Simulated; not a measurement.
# The cost of calculations on Cd5O5

Cd5O5 has 10 atoms, and is taken here as neutral and with spin multiplicity 3, which need not be its ground state. A run at the PBE0-D4/def2-SVP level (225 basis functions) finished in 16 s, on 4 threads of an Intel Xeon 6975P-C (Granite Rapids).

Neighbour distances: Cd–Cd 2.69 to 3.12 Å, Cd–O 1.98 to 2.48 Å, O–O 1.39 to 1.43 Å. Single points, run with an electronic-structure code. Settings: def2-SVP (225 functions); unrestricted; no search from other starts; core potential. Hardware for each run: 4 threads of an Intel Xeon 6975P-C (Granite Rapids).

| Method | Energy (hartree) | Wall time | Notes |
| --- | --- | --- | --- |
| PBE-D4 | −1213.97429 | 7.0 s | started from an earlier run |
| r²SCAN-D4 | −1214.41215 | 17 s | started from an earlier run |
| PBE0-D4 | −1213.85849 | 16 s |  |

No ratio to PBE-D4 is drawn for r²SCAN-D4 or PBE0-D4, because of different settings or a start from an earlier run.

The PBE0-D4 run was launched with `dft run in.yaml --threads 4 --pin off --events-out ev --progress --plain --max-ram 4787MiB`.

Each time is the wall time of a single run on a host shared with other jobs, which makes it rough. The times of the program are those of a development build of December 2026. The results hold for the settings shown, and need not be converged.
